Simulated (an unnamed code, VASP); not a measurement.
# The cost of calculations on Ti12N9

The system is a slab of composition Ti12N9. A run at the r²SCAN+rVV10 level (21 atoms, 9×9×1 k mesh) needed 5.8 s in the unnamed code, on one NVIDIA H100 GPU and 4 threads of an AMD EPYC 7R13 (Zen 3).

Cell: 21 atoms, edges of 5.175, 5.175 and 28.037 Å, angles of 90°, 90° and 120°. Single point with forces, computed with the unnamed code. Settings: plane waves to 500 eV with PAW (an earlier set); a 9×9×1 k mesh; no spin polarisation. r²SCAN+rVV10 took 5.8 s on one NVIDIA H100 GPU and 4 threads of an AMD EPYC 7R13 (Zen 3). Result: no gap, largest force 0.376 eV/Å.

Another structure of this composition: 21 atoms, edges of 5.201, 5.201 and 28.988 Å, angles of 90°, 90° and 120°. Single point with forces and stress, run with VASP 6.6.1. Settings: plane waves to 520 eV with PAW (N, Ti_sv); a 9×9×1 k mesh; no spin polarisation; PBE. Result: no gap, largest force 0.043 eV/Å.

Times are wall-clock times, each measured once on a host shared with other jobs, which makes it rough. Other jobs may have used the GPU too. The times of the unnamed code are those of a development build of December 2026. The results hold for the settings shown, and need not be converged.
